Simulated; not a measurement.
# How long does r²SCAN take for Mg3Lu2Ti2?

The system is a crystal of composition Mg3Lu2Ti2. A run at the r²SCAN level (7 atoms, 12×12×2 k mesh) took 58 s, on 1 thread of an Arm Neoverse V1.

Cell: 7 atoms, space group P-3m1, edges of 3.196, 3.196 and 18.082 Å, angles of 90°, 90° and 120°, 22.85 Å³ per atom. Single points with forces and stress, run with an electronic-structure code. Settings: no spin polarisation. Each run used 1 thread of an Arm Neoverse V1.
- PBE (plane waves to 420 eV with PAW; 6×6×2 mesh): 9.3 s; no gap, pressure 0.1 GPa, largest force 0.075 eV/Å
- r²SCAN (plane waves to 500 eV with PAW; 12×12×2 mesh): 58 s; no gap, pressure −0.5 GPa, largest force 0.097 eV/Å

No ratio is drawn from the two times, since the runs differ in settings.

The r²SCAN run was launched with `dft run input.yaml --threads 1 --pin off --max-ram 2560MiB --backend cpu --events-out ev --progress --plain --runs-dir out`.

Times are wall-clock times, each measured once on a host shared with other jobs, which makes it rough. The program was a development build of December 2026, and later builds may differ in speed. Results belong to these settings; their convergence is not shown here.
